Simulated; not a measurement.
How long does CCSDT(Q) take for As2H3?

As2H3 has 5 atoms, and is taken here with a charge of +1 and with spin multiplicity 1. A run at the CCSDT(Q)/cc-pVDZ level (69 basis functions) took 19 s, on 1 thread of an Arm Neoverse V2. Every run below took under a minute.

Neighbour distances: As–As 2.42 Å, As–H 1.52 to 1.53 Å. Single points, run with an electronic-structure code. Settings: cc-pVDZ (69 functions). Each one ran with 1 thread of an Arm Neoverse V2.

Method    Energy (hartree)  Correlation energy (hartree)  Wall time  Notes
PBE       −4472.48886       –                             3.6 s      unrestricted
revPBE    −4472.81498       –                             4.0 s      unrestricted
r²SCAN    −4473.13455       –                             17 s       unrestricted
HF        −4469.77812       –                             7.0 s      unrestricted
B3LYP     −4473.24882       –                             5.5 s      unrestricted
PBE0      −4472.61351       –                             12 s       unrestricted
ωB97M-V   −4472.89591       –                             27 s       unrestricted
B2PLYP    −4472.31232       –                             9.0 s      28 frozen orbitals; unrestricted
RPA@PBE   −4470.13430       −0.40512                      6.5 s      28 frozen orbitals; unrestricted
CCSD(T)   −4470.02416       −0.24603                      23 s       28 frozen orbitals; unrestricted
CCSDT(Q)  −4470.02816       −0.25589                      19 s       28 frozen orbitals

No ratio to PBE is drawn for the higher levels, because of different settings or searches for a lower state. ⟨S²⟩ of the unrestricted determinant reaches 0.63, against 0.00 for a pure spin state. The T1 diagnostic reaches 0.084, so coupled cluster is less dependable here than usual.

The CCSDT(Q) run was launched with:
    dft run in.yaml --threads 1 --pin off --events-out ev --progress --plain --max-ram 2393MiB

Times are wall-clock times, each measured once on a shared host, where other jobs can slow it. The program was a development build of December 2026, and later builds may differ in speed. Unless noted, its times include a search for a lower state from other starts. The results hold for the settings shown, and need not be converged.
